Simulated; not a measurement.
# How long does CCSD(T) take for CH8ClNOSi2?

CH8ClNOSi2 (SMILES CO[SiH](Cl)N[SiH3]) has 14 atoms, and is taken here as neutral and with spin multiplicity 1. A run at the CCSD(T)/def2-SVP level (136 basis functions) took 23 s, on 2 threads of an Intel Xeon Platinum 8259CL (Cascade Lake). Every run below took under a minute.

Neighbour distances include: Si–Cl 2.08 Å, Si–O 1.65 Å, Si–N 1.73 to 1.75 Å, C–O 1.41 Å. Single points, computed with an electronic-structure code. Each run used 2 threads of an Intel Xeon Platinum 8259CL (Cascade Lake).

| Method | Basis | Energy (hartree) | Correlation energy (hartree) | Wall time | Notes |
| --- | --- | --- | --- | --- | --- |
| MP2 | def2-TZVPP (331 functions) | −1210.52552 | −1.05557 | 15 s | 18 frozen orbitals |
| CCSD(T) | def2-SVP (136 functions) | −1209.80236 | −0.91128 | 23 s | 18 frozen orbitals |

No cost ratio is given, since the runs differ in settings.

Another geometry was used too. Neighbour distances include: Si–Cl 2.01 Å, Si–O 1.62 Å, Si–N 1.71 to 1.73 Å, C–O 1.40 Å. Single point, run with an electronic-structure code. Settings: def2-SVP (136 functions); no search from other starts. r²SCAN-D4 took 2.5 s on 2 threads of an Intel Xeon Platinum 8259CL (Cascade Lake). Result: energy −1211.57482 hartree, HOMO–LUMO gap 6.49 eV.

The CCSD(T)/def2-SVP run was launched with `dft run input.yaml --threads 2 --pin off --max-ram 5220MiB --events-out events.jsonl --progress --plain --runs-dir runs`.

Times are wall-clock times, each measured once on a shared host, where other jobs can slow it. The program was a development build of December 2026, and later builds may differ in speed. Unless noted, its times include a search for a lower state from other starts. Results belong to these settings; their convergence is not shown here.
